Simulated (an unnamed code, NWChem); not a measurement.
# How long does CCSD(T) take for CH6FNSSi?

CH6FNSSi (SMILES NC(F)([SiH3])S) has 11 atoms, and is taken here as neutral and with spin multiplicity 1. A run at the CCSD(T)/def2-TZVPP level (261 basis functions) needed 3.2 min in the unnamed code, on 4 threads of an Arm Neoverse V1.

Neighbour distances include: C–S 1.83 Å, Si–C 1.91 Å, C–F 1.42 Å, C–N 1.40 Å. Single points, computed with the unnamed code. Each one ran with 4 threads of an Arm Neoverse V1.

| Method | Basis | Energy (hartree) | Correlation energy (hartree) | HOMO–LUMO gap (eV) | Dipole (D) | Wall time | Notes |
| --- | --- | --- | --- | --- | --- | --- | --- |
| PBE-D4 | def2-TZVPP (261 functions) | −883.56032 | – | 4.90 | 1.98 | 2.8 s | also forces |
| r²SCAN-D4 | def2-TZVPP (261 functions) | −883.94055 | – | 5.44 | 2.06 | 5.5 s | also forces |
| B3LYP-D4 | def2-TZVPP (261 functions) | −884.14572 | – | 6.63 | 2.01 | 5.5 s | also forces |
| PBE0-D4 | def2-TZVPP (261 functions) | −883.62688 | – | 7.09 | – | 3.4 s |  |
| ωB97X-V | def2-TZVPP (261 functions) | −883.92172 | – | 11.55 | – | 9.0 s |  |
| B2PLYP | def2-TZVPP (261 functions) | −883.70407 | – | – | – | 6.5 s | 13 frozen orbitals |
| MP2 | def2-QZVPP (491 functions) | −882.84346 | −1.01420 | – | – | 31 s | 13 frozen orbitals |
| CCSD(T) | def2-TZVPP (261 functions) | −882.82557 | −1.02534 | – | – | 3.2 min | 13 frozen orbitals |

With matching settings and hardware, r²SCAN-D4/def2-TZVPP took about 2.0 times as long as PBE-D4/def2-TZVPP, and B3LYP-D4/def2-TZVPP about 2.0 times. No ratio to PBE-D4/def2-TZVPP is drawn for the other higher levels, since the runs differ in settings.

Neighbour distances include: C–S 1.83 Å, Si–C 1.91 Å, C–F 1.42 Å, C–N 1.40 Å. Single points with forces, run with NWChem 7.3.0. Each run used 1 thread of an Intel Xeon 6975P-C (Granite Rapids).

| Method | Basis | Energy (hartree) | Correlation energy (hartree) | HOMO–LUMO gap (eV) | Dipole (D) | Notes |
| --- | --- | --- | --- | --- | --- | --- |
| PBE | 6-31G | −883.28336 | – | – | – |  |
| HF | 6-31G* (90 functions) | −881.64144 | – | 13.72 | 2.28 |  |
| B3LYP | 6-31G* (95 functions) | −883.96609 | – | 6.84 | 2.15 | Cartesian functions |
| MP2 | 3-21G (65 functions) | −877.53471 | −0.42823 | – | – | 13 frozen orbitals |

No ratio to PBE/6-31G is drawn for B3LYP/6-31G* or MP2/3-21G, since the runs differ in settings.

The CCSD(T)/def2-TZVPP run was launched with `dft run in.yaml --threads 4 --pin off --events-out ev --progress --plain --max-ram 10444MiB`.

Times are wall-clock times, each measured once on a host shared with other jobs, which makes it rough. The times of the unnamed code are those of a development build of December 2026. Unless noted, its times include a search for a lower state from other starts. The results hold for the settings shown, and need not be converged.
